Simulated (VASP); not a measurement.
What PBE and r²SCAN cost for NiO

The system is a periodic cell of composition NiO. A run at the r²SCAN level (4 atoms, 5×5×5 k mesh) needed 15 min in VASP, with 1 MPI rank on an Intel Xeon.

Cell: 4 atoms, edges of 5.107 Å, angles of 33.6°, 9.06 Å³ per atom. Single point with forces, stress and populations, run with VASP 6.6.1. Settings: plane waves to 660 eV with PAW (Ni, O); a 5×5×5 k mesh; spin-polarised. r²SCAN took 15 min with 1 MPI rank on an Intel Xeon. Result: gap 2.33 eV, pressure −1.4 GPa, largest force 0.167 eV/Å.

The time of r²SCAN includes a first step with PBE, which took 4.8 min.

Another cell: 2 atoms, edges of 2.949 Å, angles of 60°, 9.06 Å³ per atom. Single point with forces, stress and populations, run with VASP 6.6.1. Settings: plane waves to 600 eV with PAW (Ni, O); a 4×4×4 k mesh; spin-polarised. PBE+U (U = 5 eV on Ni) took 10 s with 1 MPI rank on an Intel Xeon Platinum 8481C (Sapphire Rapids). Result: gap 1.87 eV, pressure 4.8 GPa, largest force 0.111 eV/Å, net moment 2.00 μB.

Each step of the r²SCAN run was launched with:
    mpirun -np 1 vasp_std > vasp.out

Each time is the wall time of a single run on a shared host, where other jobs can slow it. Gaps are read on the k mesh, which can miss the band edges. Results belong to these settings; their convergence is not shown here.
